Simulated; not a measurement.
How long does r²SCAN take for C4H6F3N?

C4H6F3N (SMILES C=C(CN)C(F)(F)F) has 14 atoms, and is taken here as neutral and with spin multiplicity 1. A run at the r²SCAN-D4/def2-SVP level (142 basis functions) needed 0.86 s, on 4 threads of an Intel Xeon 6975P-C (Granite Rapids). Every run below took under ten seconds.

Neighbour distances include: C–F 1.34 to 1.35 Å, C–N 1.44 Å, C–C 1.32 to 1.52 Å, N–H 1.01 Å. Single points, computed with an electronic-structure code. Each one ran with 4 threads of an Intel Xeon 6975P-C (Granite Rapids).

Method     Basis                     Energy (hartree)  Wall time  Notes
r²SCAN-D4  def2-SVP (142 functions)  −509.67030        0.86 s     no search from other starts
HF         STO-3G (46 functions)     −500.92697        0.14 s

No ratio is drawn from the two times, since the runs differ in settings.

The r²SCAN-D4/def2-SVP run was launched with:
    dft run input.yaml --threads 4 --pin off --max-ram 7830MiB --events-out events.jsonl --progress --plain --runs-dir runs

Times are wall-clock times, each measured once on a host shared with other jobs, which makes it rough. The program was a development build of December 2026, and later builds may differ in speed. Unless noted, its times include a search for a lower state from other starts. The results hold for the settings shown, and need not be converged.
